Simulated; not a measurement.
# Timings for Si3NH6F: HF and r²SCAN

Si3NH6F (SMILES F[Si]([SiH3])=N[SiH3]) has 11 atoms, and is taken here as neutral and with spin multiplicity 1. A run at the r²SCAN-D4/def2-SVP level (112 basis functions) finished in 0.99 s, on 2 threads of an Intel Xeon Gold 6455B (Sapphire Rapids). Every run below took under ten seconds.

Neighbour distances: Si–Si 2.30 Å, Si–F 1.62 Å, Si–N 1.61 to 1.72 Å, Si–H 1.46 to 1.47 Å. Single points, run with an electronic-structure code. Each run used 2 threads of an Intel Xeon Gold 6455B (Sapphire Rapids).

| Method | Basis | Energy (hartree) | HOMO–LUMO gap (eV) | Wall time | Notes |
| --- | --- | --- | --- | --- | --- |
| r²SCAN-D4 | def2-SVP (112 functions) | −1026.17242 | 3.49 | 0.99 s | no search from other starts |
| HF | STO-3G (43 functions) | −1012.04727 | – | 0.18 s |  |

No ratio is drawn from the two times, since the runs differ in settings.

The r²SCAN-D4/def2-SVP run was launched with `dft run input.yaml --threads 2 --pin off --max-ram 4350MiB --events-out events.jsonl --progress --plain --runs-dir runs`.

Each time is the wall time of a single run on a host shared with other jobs, which makes it rough. The times of the program are those of a development build of December 2026. Unless noted, its times include a search for a lower state from other starts. Results belong to these settings; their convergence is not shown here.
